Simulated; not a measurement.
# Timings for C3H10InN: HF and r²SCAN

C3H10InN (SMILES CCC[NH][InH2]) has 15 atoms, and is taken here as neutral and with spin multiplicity 1. A run at the r²SCAN-D4/def2-SVP level (132 basis functions) needed 3.0 s, on 2 threads of an Arm Neoverse V2.

Neighbour distances include: In–N 2.02 Å, C–N 1.45 Å, C–C 1.52 Å, In–H 1.71 Å. Single points, run with an electronic-structure code. Each one ran with 2 threads of an Arm Neoverse V2.
- r²SCAN-D4 (def2-SVP, 132 functions; no search from other starts; core potential): 3.0 s; energy −365.02015 hartree, HOMO–LUMO gap 3.83 eV
- HF (STO-3G, 57 functions): 0.52 s; energy −5854.66721 hartree

No cost ratio is given, since the runs differ in settings.

The r²SCAN-D4/def2-SVP run was launched with `dft run input.yaml --threads 2 --pin off --max-ram 6090MiB --events-out events.jsonl --progress --plain --runs-dir runs`.

Times are wall-clock times, each measured once on a shared host, where other jobs can slow it. The program was a development build of December 2026, and later builds may differ in speed. Unless noted, its times include a search for a lower state from other starts. Results belong to these settings; their convergence is not shown here.
